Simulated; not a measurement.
# How long does PBE0 take for C3H18Al3N3?

C3H18Al3N3 has 27 atoms, and is taken here with a charge of −1 and with spin multiplicity 2. A run at the PBE0-D4/def2-TZVP level (405 basis functions) took 3.0 min, on 4 threads of an Arm Neoverse V2. Every run below took under five minutes.

Neighbour distances include: Al–N 1.97 to 1.98 Å, C–N 1.49 Å, Al–H 1.61 Å, N–H 1.03 Å. Single points, run with an electronic-structure code. Settings: def2-TZVP (405 functions); unrestricted; no search from other starts. Each run used 4 threads of an Arm Neoverse V2.
- BLYP-D4 (started from an earlier run): 49 s; energy −1016.86847 hartree
- PBE-D4 (started from an earlier run): 41 s; energy −1016.17729 hartree
- PBE0-D4: 3.0 min; energy −1016.28096 hartree

No ratio to PBE-D4 is drawn for PBE0-D4, since the runs differ in settings. The highest filled level lies above zero in at least one run, where the extra charge is then held only by the finite basis.

The PBE0-D4 run was launched with `dft run in.yaml --threads 4 --pin off --events-out ev --progress --plain --max-ram 6963MiB`.

Each time is the wall time of a single run on a host shared with other jobs, which makes it rough. The times of the program are those of a development build of December 2026. Results belong to these settings; their convergence is not shown here.
